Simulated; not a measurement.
# C2H2BFO: results and run times by method

C2H2BFO (SMILES C#CB(O)F) has 7 atoms, and is taken here as neutral and with spin multiplicity 1. A run at the CCSD(T)/def2-TZVPP level (183 basis functions) finished in 52 s, on 2 threads of an Arm Neoverse V2.

Neighbour distances include: B–F 1.32 Å, B–O 1.35 Å, C–C 1.20 Å, B–C 1.53 Å. Single points, run with an electronic-structure code. Each run used 2 threads of an Arm Neoverse V2.

| Method | Basis | Energy (hartree) | Correlation energy (hartree) | HOMO–LUMO gap (eV) | Dipole (D) | Wall time | Notes |
| --- | --- | --- | --- | --- | --- | --- | --- |
| BLYP-D4 | def2-TZVPP (183 functions) | −277.46718 | – | 5.39 | – | 1.8 s |  |
| revPBE-D4 | def2-TZVPP (183 functions) | −277.43242 | – | 5.45 | – | 1.5 s |  |
| B97M-V | def2-TZVPP (183 functions) | −277.46544 | – | 5.99 | – | 6.0 s |  |
| r²SCAN-D4 | def2-TZVPP (183 functions) | −277.36911 | – | 5.92 | 2.87 | 3.6 s | also forces |
| HSE06-D4 | def2-TZVPP (183 functions) | −277.19038 | – | 6.88 | – | 2.2 s |  |
| PBE0-D4 | def2-TZVPP (183 functions) | −277.20375 | – | 7.67 | – | 2.0 s |  |
| r²SCANh-D4 | def2-TZVPP (183 functions) | −277.35396 | – | 6.75 | – | 3.5 s |  |
| PBE-QIDH | def2-TZVPP (183 functions) | −277.16319 | – | – | – | 3.8 s | 5 frozen orbitals |
| MP2 | def2-QZVPP (345 functions) | −277.03212 | −0.94248 | – | – | 12 s | 5 frozen orbitals |
| RPA@PBE | def2-TZVPP (183 functions) | −277.36958 | −1.34326 | – | – | 3.6 s | 5 frozen orbitals |
| CCSD(T) | def2-TZVPP (183 functions) | −276.99877 | −0.92140 | – | – | 52 s | 5 frozen orbitals |

On like hardware and at like settings, PBE-QIDH/def2-TZVPP took about 2.1 times as long as BLYP-D4/def2-TZVPP, RPA@PBE/def2-TZVPP about 2.0 times and CCSD(T)/def2-TZVPP about 30 times. No ratio to BLYP-D4/def2-TZVPP is drawn for r²SCAN-D4/def2-TZVPP or MP2/def2-QZVPP, since the runs differ in settings.

The CCSD(T)/def2-TZVPP run was launched with `dft run in.yaml --threads 2 --pin off --events-out ev --progress --plain --max-ram 4352MiB`.

Each time is the wall time of a single run on a shared host, where other jobs can slow it. The times of the program are those of a development build of December 2026. Unless noted, its times include a search for a lower state from other starts. The results hold for the settings shown, and need not be converged.
